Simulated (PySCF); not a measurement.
# How long does B3LYP take for C2H4B2Cl2S2?

C2H4B2Cl2S2 (SMILES ClB(Cl)C1CSBS1) has 12 atoms, and is taken here as neutral and with spin multiplicity 1. An NMR calculation at the B3LYP/pcSseg-1 level (184 basis functions) took 24 s in PySCF, on 1 thread of an Arm Neoverse V2. Every run below took under a minute.

Neighbour distances include: B–Cl 1.75 Å, C–S 1.83 to 1.86 Å, B–S 1.78 to 1.79 Å, C–C 1.52 Å. NMR calculations, computed with PySCF 2.14.0 (with in-house routines). Settings: pcSseg-1 (184 functions); density fitting. Hardware for each run: 1 thread of an Arm Neoverse V2.
- B3LYP: 24 s; mean C shielding 129.4 ppm, mean H shielding 27.40 ppm, HOMO–LUMO gap 4.97 eV
- PBE0 (continuum solvent, water): 25 s; mean C shielding 136.2 ppm, mean H shielding 26.95 ppm, HOMO–LUMO gap 5.46 eV

No cost ratio is given, since the runs differ in settings.

Times are wall-clock times, each measured once on a shared host, where other jobs can slow it. Results belong to these settings; their convergence is not shown here.
